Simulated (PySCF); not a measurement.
C6H10P at 3 levels of theory: results, times and hardware

C6H10P (SMILES C#C[PH+](C)CC=C) has 17 atoms, and is taken here with a charge of +1 and with spin multiplicity 1. An NMR calculation at the PBE0/pcSseg-1 level (176 basis functions) took 26 s in PySCF, on 1 thread of an Arm Neoverse V2.

Neighbour distances: C–P 1.74 to 1.82 Å, C–C 1.20 to 1.51 Å, P–H 1.38 Å, C–H 1.05 to 1.10 Å. NMR calculations, computed with PySCF 2.14.0 (with in-house routines). Settings: density fitting. Each run used 1 thread of an Arm Neoverse V2.

Method  Basis                     Mean C shielding (ppm)  Mean H shielding (ppm)  HOMO–LUMO gap (eV)  Wall time  Notes
OPBE    pcSseg-0 (87 functions)   114.1                   29.05                   5.18                8.0 s      continuum solvent, chloroform
B3LYP   MINI (49 functions)       153.3                   26.02                   7.00                8.7 s      also field gradients
PBE0    pcSseg-1 (176 functions)  104.3                   27.48                   6.67                26 s       also field gradients and fields on a grid

No ratio to OPBE/pcSseg-0 is drawn for B3LYP/MINI or PBE0/pcSseg-1, since the runs differ in settings.

Each time is the wall time of a single run on a host shared with other jobs, which makes it rough. Results belong to these settings; their convergence is not shown here.
